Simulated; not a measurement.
# InBBi2: results and run times by method

The system is a crystal of composition InBBi2. A run at the r²SCAN level (8 atoms, 6×4×4 k mesh) took 18 s, on 4 threads of an Intel Xeon at 2.6 GHz (Ice Lake). Every run below took under five minutes.

Cell: 8 atoms, space group Pmn2_1, edges of 4.201, 8.860 and 6.148 Å, angles of 90°, 28.60 Å³ per atom. Single points with forces, stress and bands on a path, computed with an electronic-structure code. Settings: a 6×4×4 k mesh; no spin polarisation. Each run used 4 threads of an Intel Xeon at 2.6 GHz (Ice Lake).
- PBE (plane waves to 420 eV with PAW): 19 s; no gap, pressure 1.3 GPa, largest force 0.186 eV/Å
- r²SCAN (plane waves to 500 eV with PAW): 18 s; no gap, pressure 0.0 GPa, largest force 0.000 eV/Å

No cost ratio is given, since the runs differ in settings.

Starting cell: 8 atoms, space group Pmn2_1, edges of 4.220, 8.966 and 6.204 Å, angles of 90°, 29.34 Å³ per atom. Relaxation of cell and atoms, computed with an electronic-structure code. Settings: plane waves to 500 eV with PAW; a 6×4×4 k mesh; no spin polarisation. r²SCAN took 99 s on 4 threads of an Intel Xeon at 2.6 GHz (Ice Lake). Result: relaxed volume 28.60 Å³/atom, no gap.

The r²SCAN (single point) run was launched with `dft run input.yaml --threads 4 --pin off --max-ram 5529MiB --backend cpu --events-out ev --progress --plain --runs-dir out`.

Times are wall-clock times, each measured once on a host shared with other jobs, which makes it rough. The times of the program are those of a development build of December 2026. The results hold for the settings shown, and need not be converged.
